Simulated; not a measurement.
# Mg2H2Cl2 at 3 levels of theory: results, times and hardware

Mg2H2Cl2 has 6 atoms, and is taken here with a charge of −1 and with spin multiplicity 2. A run at the PBE0-D4/def2-TZVPD level (180 basis functions) needed 11 s, on 2 threads of an Intel Xeon 6975P-C (Granite Rapids), building on an earlier run.

Neighbour distances: Mg–Cl 2.40 Å, Mg–Mg 3.38 Å, Mg–H 1.69 Å. Single points, run with an electronic-structure code. Settings: def2-TZVPD (180 functions); unrestricted; no search from other starts; started from an earlier run. Each one ran with 2 threads of an Intel Xeon 6975P-C (Granite Rapids).

| Method | Energy (hartree) | Wall time |
| --- | --- | --- |
| PBE-D4 | −1321.32696 | 6.0 s |
| r²SCAN-D4 | −1321.84141 | 19 s |
| PBE0-D4 | −1321.43935 | 11 s |

No ratio to PBE-D4 is drawn for r²SCAN-D4 or PBE0-D4, because of a start from an earlier run. The highest filled level lies above zero in at least one run, where the extra charge is then held only by the finite basis.

The PBE0-D4 run was launched with `dft run in.yaml --threads 2 --pin off --events-out ev --progress --plain --max-ram 4352MiB`.

Each time is the wall time of a single run on a shared host, where other jobs can slow it. The program was a development build of December 2026, and later builds may differ in speed. Results belong to these settings; their convergence is not shown here.
